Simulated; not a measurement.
# Timings for C4H8N2Si: r²SCAN, CCSD(T) and more

C4H8N2Si (SMILES Cc1cnc([SiH3])[nH]1) has 15 atoms, and is taken here as neutral and with spin multiplicity 1. A run at the CCSD(T)/def2-SVP level (142 basis functions) took 22 s, on 4 threads of an Arm Neoverse V1. Every run below took under a minute.

Neighbour distances include: Si–C 1.88 Å, C–N 1.34 to 1.38 Å, C–C 1.39 to 1.49 Å, Si–H 1.50 to 1.51 Å. Single points, computed with an electronic-structure code. Each run used 4 threads of an Arm Neoverse V1.
- MP2 (def2-TZVPP, 340 functions; 11 frozen orbitals): 8.4 s; energy −555.24132 hartree, correlation energy −1.18234 hartree
- CCSD(T) (def2-SVP, 142 functions; 11 frozen orbitals): 22 s; energy −554.72307 hartree, correlation energy −1.05963 hartree

No cost ratio is given, since the runs differ in settings.

Another geometry was used too. Neighbour distances include: Si–C 1.87 Å, C–N 1.31 to 1.37 Å, C–C 1.37 to 1.48 Å, Si–H 1.46 to 1.47 Å. Single point, computed with an electronic-structure code. Settings: def2-SVP (142 functions); no search from other starts. r²SCAN-D4 took 9.0 s on 2 threads of an Intel Xeon at 2.5 GHz (Skylake/Cascade Lake). Result: energy −555.76847 hartree, HOMO–LUMO gap 5.06 eV.

The CCSD(T)/def2-SVP run was launched with `dft run input.yaml --threads 4 --pin off --max-ram 7830MiB --events-out events.jsonl --progress --plain --runs-dir runs`.

Times are wall-clock times, each measured once on a host shared with other jobs, which makes it rough. The program was a development build of December 2026, and later builds may differ in speed. Unless noted, its times include a search for a lower state from other starts. Results belong to these settings; their convergence is not shown here.
